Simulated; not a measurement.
# The cost of calculations on Y32AlO48

The system is a supercell of composition Y32AlO48. A run at the HSE06 level (81 atoms, 1×1×1 shifted k mesh) finished in 98 s, on one NVIDIA H100 GPU and 4 threads of an AMD EPYC 7R13 (Zen 3). Every run below took under five minutes.

Cell: 81 atoms, edges of 10.544 Å, angles of 90°, 14.47 Å³ per atom. Single point with forces, populations and analysis of states, computed with an electronic-structure code. Settings: plane waves to 420 eV with PAW; a 1×1×1 shifted k mesh; spin-polarised; symmetry off. HSE06 took 98 s on one NVIDIA H100 GPU and 4 threads of an AMD EPYC 7R13 (Zen 3). Result: gap 1.73 eV, largest force 0.247 eV/Å, net moment 1.00 μB.

Starting cell: 81 atoms, edges of 10.544 Å, angles of 90°, 14.47 Å³ per atom. Its atoms' positions may differ from those above. Relaxation of the atoms, run with an electronic-structure code. Further output: populations. Settings: plane waves to 420 eV with PAW; a 1×1×1 shifted k mesh; spin-polarised; symmetry off. PBEsol took 32 s on one NVIDIA H100 GPU and 4 threads of an AMD EPYC 7R13 (Zen 3). Result: gap 0.79 eV, net moment 1.00 μB.

The HSE06 run was launched with `dft run in.yaml --threads 4 --pin off --max-ram 61750MiB --runs-dir r --events-out ev --progress --plain --backend cuda --devices 0, --max-vram 37GiB`.

Each time is the wall time of a single run on a host shared with other jobs, which makes it rough. Other jobs may have used the GPU too. The program was a development build of December 2026, and later builds may differ in speed. With spin, its times can include a search for a lower state. Gaps lie between the cell's highest filled and lowest empty level on the k mesh. Results belong to these settings; their convergence is not shown here.
